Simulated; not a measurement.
# Timings for C6H5NO2: PBE, B2PLYP and more

C6H5NO2 (SMILES O=C(O)c1ccccn1) has 14 atoms, and is taken here as neutral and with spin multiplicity 1. A run at the B2PLYP/def2-TZVPP level finished in 51 s, on 4 threads of an AMD EPYC (Zen 3). Every run below took under a minute.

Neighbour distances include: C–O 1.20 to 1.33 Å, C–N 1.32 to 1.33 Å, C–C 1.38 to 1.49 Å, O–H 0.97 Å. Single points, computed with an electronic-structure code. Settings: def2-TZVPP. Hardware for each run: 4 threads of an AMD EPYC (Zen 3).

| Method | Energy (hartree) | Wall time | Notes |
| --- | --- | --- | --- |
| LDA | −433.42515 | 8.4 s |  |
| PBE-D4 | −436.54163 | 17 s |  |
| r²SCAN-D4 | −436.80600 | 23 s |  |
| B3LYP-D4 | −437.05912 | 20 s |  |
| PBE0-D4 | −436.55044 | 17 s |  |
| ωB97M-V | −436.89520 | 45 s |  |
| B2PLYP | −436.69961 | 51 s | 9 frozen orbitals |

At the same numerical settings on the same kind of machine, r²SCAN-D4 took about 1.4 times as long as PBE-D4, ωB97M-V about 2.7 times and B2PLYP about 3.1 times.

The B2PLYP run was launched with `dft run input.yaml --threads 4 --pin off --max-ram 10240MiB --backend cpu --events-out ev --progress --plain --runs-dir out`.

Each time is the wall time of a single run on a host shared with other jobs, which makes it rough. The program was a development build of December 2026, and later builds may differ in speed. Unless noted, its times include a search for a lower state from other starts. Results belong to these settings; their convergence is not shown here.
